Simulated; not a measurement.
# What PBEsol and r²SCAN cost for SrSnSe3

The system is a crystal of composition SrSnSe3. A relaxation of cell and atoms at the r²SCAN+rVV10 level (10 atoms, 4×4×4 k mesh) needed 94 s, on 4 threads of an Arm Neoverse V2. Every run below took under five minutes.

Starting cell: 10 atoms, space group R-3, edges of 7.822 Å, angles of 54.2°, 29.24 Å³ per atom. Relaxation of cell and atoms, computed with an electronic-structure code. Settings: plane waves to 500 eV with PAW; a 4×4×4 k mesh; no spin polarisation. r²SCAN+rVV10 took 94 s on 4 threads of an Arm Neoverse V2. Result: relaxed volume 29.47 Å³/atom, gap 1.26 eV.

Starting cell: 10 atoms, space group R-3, edges of 8.172 Å, angles of 53°, 32.29 Å³ per atom. Relaxation of cell and atoms, run with an electronic-structure code. Settings: plane waves to 420 eV with PAW; a 4×4×4 k mesh; no spin polarisation. PBEsol took 53 s on 4 threads of an Arm Neoverse V2. Result: relaxed volume 29.24 Å³/atom, gap 0.81 eV.

The r²SCAN+rVV10 run was launched with `dft run input.yaml --threads 4 --pin off --max-ram 4608MiB --backend cpu --events-out ev --progress --plain --runs-dir out`.

Times are wall-clock times, each measured once on a host shared with other jobs, which makes it rough. The times of the program are those of a development build of December 2026. Gaps are read on the k mesh, which can miss the band edges. The results hold for the settings shown, and need not be converged.
